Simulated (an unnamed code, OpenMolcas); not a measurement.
CH4ClFOSi: results and run times by method

CH4ClFOSi (SMILES C[Si](O)(F)Cl) has 9 atoms, and is taken here as neutral and with spin multiplicity 3, which need not be its ground state. A run at the CCSD(T)/def2-SVP level (98 basis functions) needed 3.9 min in the unnamed code, on 1 thread of an Arm Neoverse V2.

Neighbour distances include: Si–Cl 2.05 Å, Si–F 1.59 Å, Si–O 1.62 Å, Si–C 1.83 Å. Single points, run with the unnamed code. Settings: def2-SVP (98 functions); unrestricted. Each run used 1 thread of an Arm Neoverse V2.

Method   Energy (hartree)  Correlation energy (hartree)  Wall time  Notes
BLYP     −964.69427        –                             29 s
PBE      −964.18346        –                             27 s
r²SCAN   −964.58821        –                             53 s
HF       −962.41121        –                             43 s
B3LYP    −964.77118        –                             36 s
BHLYP    −964.63282        –                             26 s
PBE0     −964.24217        –                             42 s
B2PLYP   −964.26553        –                             42 s       13 frozen orbitals
MP2      −963.11012        −0.69891                      62 s       13 frozen orbitals
RPA@PBE  −963.50823        −1.22052                      51 s       13 frozen orbitals
CCSD(T)  −963.17605        −0.76484                      3.9 min    13 frozen orbitals

No ratio to PBE is drawn for the higher levels, because of different settings or searches for a lower state. MP2 gives 91 % of the correlation energy of CCSD(T).

The geometry is the same as above. Single points, computed with OpenMolcas 26.06. Settings: def2-SVP (98 functions); unrestricted. Each run used 1 thread of an Intel Xeon 6975P-C (Granite Rapids).

Method  Energy (hartree)  Dipole (D)
PBE     −964.18346        2.48
r²SCAN  −964.58823        3.17
HF      −962.35726        3.53
PBE0    −964.24217        3.00

The CCSD(T) run was launched with:
    dft run in.yaml --threads 1 --pin off --max-ram 3480MiB --events-out events.jsonl --progress --plain --runs-dir runs

Each time is the wall time of a single run on a shared host, where other jobs can slow it. The times of the unnamed code are those of a development build of December 2026. Unless noted, its times include a search for a lower state from other starts. The results hold for the settings shown, and need not be converged.
